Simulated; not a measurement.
# What r²SCAN and CCSD(T) cost for C6H6OSe

C6H6OSe (SMILES CC(=O)c1cc[se]c1) has 14 atoms, and is taken here as neutral and with spin multiplicity 1. A run at the CCSD(T)/def2-SVP level (160 basis functions) needed 83 s, on 4 threads of an Arm Neoverse V1. Every run below took under five minutes.

Neighbour distances: C–Se 1.86 to 1.88 Å, C–O 1.22 Å, C–C 1.37 to 1.52 Å, C–H 1.09 to 1.10 Å. Single points, computed with an electronic-structure code. Each run used 4 threads of an Arm Neoverse V1.

| Method | Basis | Energy (hartree) | Correlation energy (hartree) | Wall time | Notes |
| --- | --- | --- | --- | --- | --- |
| MP2 | def2-TZVPP (349 functions) | −2706.96079 | −1.46292 | 19 s | 16 frozen orbitals |
| CCSD(T) | def2-SVP (160 functions) | −2706.15024 | −1.29627 | 83 s | 16 frozen orbitals |

No cost ratio is given, since the runs differ in settings.

Another geometry was used too. Neighbour distances: C–Se 1.84 to 1.86 Å, C–O 1.21 Å, C–C 1.35 to 1.51 Å, C–H 1.08 to 1.09 Å. Single point, run with an electronic-structure code. Settings: def2-SVP (160 functions); no search from other starts. r²SCAN-D4 took 3.3 s on 4 threads of an Arm Neoverse V1. Result: energy −2708.31552 hartree.

The CCSD(T)/def2-SVP run was launched with `dft run input.yaml --threads 4 --pin off --max-ram 7830MiB --events-out events.jsonl --progress --plain --runs-dir runs`.

Each time is the wall time of a single run on a shared host, where other jobs can slow it. The times of the program are those of a development build of December 2026. Unless noted, its times include a search for a lower state from other starts. Results belong to these settings; their convergence is not shown here.
